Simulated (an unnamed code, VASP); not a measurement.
# FeC2H2O2: LDA and r²SCAN

The system is a crystal of composition FeC2H2O2. A relaxation of cell and atoms at the r²SCAN level (7 atoms, 8×8×1 k mesh) needed 63 s in the unnamed code, on 1 thread of an Intel Xeon 6975P-C (Granite Rapids).

Starting cell: 7 atoms, space group P3m1, edges of 2.638, 2.638 and 27.992 Å, angles of 90°, 90° and 60°, 24.09 Å³ per atom. Relaxation of cell and atoms, run with the unnamed code. Settings: plane waves to 500 eV with PAW; an 8×8×1 k mesh; no spin polarisation. r²SCAN took 63 s on 1 thread of an Intel Xeon 6975P-C (Granite Rapids). Result: relaxed volume 23.97 Å³/atom, no gap.

Another cell: 7 atoms, space group P3m1, edges of 2.603, 2.603 and 28.572 Å, angles of 90°, 90° and 60°, 23.95 Å³ per atom. Single point with forces, stress and populations, computed with VASP 6.6.1. Settings: plane waves to 600 eV with PAW (C, Fe, H, O); an 8×8×1 k mesh; noncollinear spin; LDA+SOC. Result: largest force 0.149 eV/Å.

The r²SCAN run was launched with `dft run input.yaml --threads 1 --pin off --max-ram 2560MiB --backend cpu --events-out ev --progress --plain --runs-dir out`.

Each time is the wall time of a single run on a host shared with other jobs, which makes it rough. The unnamed code was a development build of December 2026, and later builds may differ in speed. Results belong to these settings; their convergence is not shown here.
